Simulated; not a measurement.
# What PBE and CCSD(T) cost for TiH4S2O2

TiH4S2O2 (SMILES [OH][Ti]([OH])([SH])[SH]) has 9 atoms, and is taken here as neutral and with spin multiplicity 1. A run at the CCSD(T)/def2-TZVPP level (266 basis functions) needed 6.4 min, on 4 threads of an Arm Neoverse V1. Every run below took under ten minutes.

Neighbour distances: Ti–S 2.30 Å, Ti–O 1.77 Å, S–H 1.35 Å, O–H 0.96 Å. Single points, run with an electronic-structure code. Hardware for each run: 4 threads of an Arm Neoverse V1.

| Method | Basis | Energy (hartree) | Correlation energy (hartree) | HOMO–LUMO gap (eV) | Dipole (D) | Wall time | Notes |
| --- | --- | --- | --- | --- | --- | --- | --- |
| LDA | def2-TZVPP (266 functions) | −1793.16532 | – | 2.84 | – | 2.1 s |  |
| BLYP-D4 | def2-TZVPP (266 functions) | −1799.04307 | – | 2.86 | – | 3.3 s |  |
| B97M-V | def2-TZVPP (266 functions) | −1798.54910 | – | 3.34 | – | 16 s |  |
| r²SCAN-D4 | def2-TZVPP (266 functions) | −1798.86620 | – | 3.26 | 3.22 | 9.0 s | also forces |
| HSE06-D4 | def2-TZVPP (266 functions) | −1798.33773 | – | 4.25 | – | 6.5 s |  |
| LC-ωPBE | def2-TZVPP (266 functions) | −1798.49236 | – | 9.76 | – | 4.5 s |  |
| PBE0-D4 | def2-TZVPP (266 functions) | −1798.36767 | – | 5.02 | – | 6.0 s |  |
| B2PLYP | def2-TZVPP (266 functions) | −1798.49569 | – | – | – | 10 s | 17 frozen orbitals |
| MP2 | def2-QZVPP (467 functions) | −1797.23297 | −1.39282 | – | – | 28 s | 17 frozen orbitals |
| RPA@PBE | def2-TZVPP (266 functions) | −1797.70343 | −2.02844 | – | – | 8.0 s | 17 frozen orbitals |
| CCSD(T) | def2-TZVPP (266 functions) | −1797.17759 | −1.38187 | – | – | 6.4 min | 17 frozen orbitals |

At the same numerical settings on the same kind of machine, B2PLYP/def2-TZVPP took about 4.7 times as long as LDA/def2-TZVPP, RPA@PBE/def2-TZVPP about 3.8 times and CCSD(T)/def2-TZVPP about 180 times. No ratio to LDA/def2-TZVPP is drawn for r²SCAN-D4/def2-TZVPP or MP2/def2-QZVPP, since the runs differ in settings.

Another geometry was used too. Neighbour distances: Ti–S 2.30 Å, Ti–O 1.76 Å, S–H 1.35 Å, O–H 0.95 Å. Single points, run with an electronic-structure code.

| Method | Basis | Energy (hartree) | Correlation energy (hartree) | HOMO–LUMO gap (eV) | Dipole (D) | Wall time | Hardware | Notes |
| --- | --- | --- | --- | --- | --- | --- | --- | --- |
| PBE-D4 | def2-TZVPP (266 functions) | −1798.30961 | – | 2.81 | 3.27 | 4.9 s | 2 threads, AMD EPYC 7R13 (Zen 3) | also forces |
| MP2 | def2-QZVPP (467 functions) | −1797.23376 | −1.39217 | – | – | 7.0 s | 1 × NVIDIA H100 + 2 threads, AMD EPYC 7R13 (Zen 3) | 17 frozen orbitals |
| CCSD(T) | def2-TZVPP (266 functions) | −1797.17824 | −1.38103 | – | – | 11 s | 1 × NVIDIA H100 + 2 threads, AMD EPYC 7R13 (Zen 3) | 17 frozen orbitals |

No ratio to PBE-D4/def2-TZVPP is drawn for MP2/def2-QZVPP or CCSD(T)/def2-TZVPP, since the runs differ in hardware and settings.

Neighbour distances at the start: Ti–S 2.32 Å, Ti–O 1.68 Å, S–H 1.34 Å, O–H 0.96 Å. Geometry optimisation, computed with an electronic-structure code. Settings: def2-TZVP (205 functions). PBE0-D4 took 53 s on one NVIDIA H100 GPU and 2 threads of an AMD EPYC 7R13 (Zen 3). Result: energy −1798.36093 hartree, dipole 3.34 D.

The CCSD(T)/def2-TZVPP (CPU) run was launched with `dft run in.yaml --threads 4 --pin off --events-out ev --progress --plain --max-ram 10444MiB`.

Times are wall-clock times, each measured once on a shared host, where other jobs can slow it. Other jobs may have used the GPU too. The times of the program are those of a development build of December 2026. Unless noted, its times include a search for a lower state from other starts. The results hold for the settings shown, and need not be converged.
